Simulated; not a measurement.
# Timings for TiNH3ClF3: PBE and PBE0

TiNH3ClF3 has 9 atoms, and is taken here as neutral and with spin multiplicity 1. A geometry optimisation at the PBE0-D4/def2-SVP level (120 basis functions) needed 47 s, on 4 threads of an Arm Neoverse V1. Every run below took under a minute.

Neighbour distances at the start: Ti–F 1.73 Å, Ti–N 1.99 Å, Cl–H 1.33 Å, N–H 1.02 Å. No bond of normal length joins TiNH2F3 and HCl, which come within 2.26 Å. Geometry optimisation, computed with an electronic-structure code. Settings: def2-SVP (120 functions). PBE0-D4 took 47 s on 4 threads of an Arm Neoverse V1. Result: energy −1664.78237 hartree, dipole 3.46 D.

Neighbour distances at the start: Ti–F 1.75 to 1.81 Å, Ti–N 1.86 Å, Cl–H 1.34 Å, N–H 1.03 Å. No bond of normal length joins TiNH2F3 and HCl, which come within 2.11 Å. Geometry optimisation, run with an electronic-structure code. Settings: def2-SVP (120 functions). PBE-D4 took 17 s on 4 threads of an Arm Neoverse V1. Result: energy −1664.75280 hartree, dipole 2.26 D.

The PBE0-D4 run was launched with `dft run input.yaml --threads 4 --pin off --max-ram 5120MiB --backend cpu --events-out ev --progress --plain --runs-dir out`.

Times are wall-clock times, each measured once on a host shared with other jobs, which makes it rough. The times of the program are those of a development build of December 2026. Unless noted, its times include a search for a lower state from other starts. The results hold for the settings shown, and need not be converged.
